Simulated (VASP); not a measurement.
# Ti3Ta5: results and run times by method

The system is a crystal of composition Ti3Ta5. A run at the r²SCAN level (8 atoms, 8×8×8 k mesh) finished in 14 min in VASP, with 1 MPI rank on an Intel Xeon.

Cell: 8 atoms, space group Im-3m, edges of 5.694 Å, angles of 109.5°, 17.76 Å³ per atom. Single points, computed with VASP 6.6.1. Settings: an 8×8×8 k mesh; no spin polarisation.
- PBE (plane waves to 500 eV with PAW (Ta_pv, Ti_sv)): 3.4 min with 1 MPI rank on an AMD EPYC (Zen 5); no gap, pressure −0.1 GPa
- r²SCAN (plane waves to 550 eV with PAW (Ta_pv, Ti_sv)): 14 min with 1 MPI rank on an Intel Xeon; no gap, pressure −1.1 GPa

No cost ratio is given, since the runs differ in hardware and settings. The time of r²SCAN includes a first step with PBE, which took 4.0 min.

Each step of the r²SCAN run was launched with `mpirun -np 1 vasp_std > vasp.out`.

Times are wall-clock times, each measured once on a host shared with other jobs, which makes it rough. Results belong to these settings; their convergence is not shown here.
